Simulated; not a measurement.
# The cost of calculations on CClGeO

CClGeO (SMILES [C][O][Ge][Cl]) has 4 atoms, and is taken here as neutral and with spin multiplicity 2. A run at the r²SCAN-D4/def2-SVP level (78 basis functions) finished in 5.4 s, on 1 thread of an Intel Xeon at 2.5 GHz (Skylake/Cascade Lake). Every run below took under ten seconds.

Neighbour distances: Ge–Cl 2.16 Å, Ge–O 1.95 Å, C–O 1.18 Å. Single points, computed with an electronic-structure code. Settings: unrestricted. Hardware for each run: 1 thread of an Intel Xeon at 2.5 GHz (Skylake/Cascade Lake).

| Method | Basis | Energy (hartree) | Wall time | Notes |
| --- | --- | --- | --- | --- |
| r²SCAN-D4 | def2-SVP (78 functions) | −2649.90906 | 5.4 s | no search from other starts |
| HF | STO-3G (37 functions) | −2617.54484 | 1.3 s |  |

No ratio is drawn from the two times, since the runs differ in settings.

The r²SCAN-D4/def2-SVP run was launched with `dft run input.yaml --threads 1 --pin off --max-ram 2610MiB --events-out events.jsonl --progress --plain --runs-dir runs`.

Each time is the wall time of a single run on a shared host, where other jobs can slow it. The program was a development build of December 2026, and later builds may differ in speed. Unless noted, its times include a search for a lower state from other starts. The results hold for the settings shown, and need not be converged.
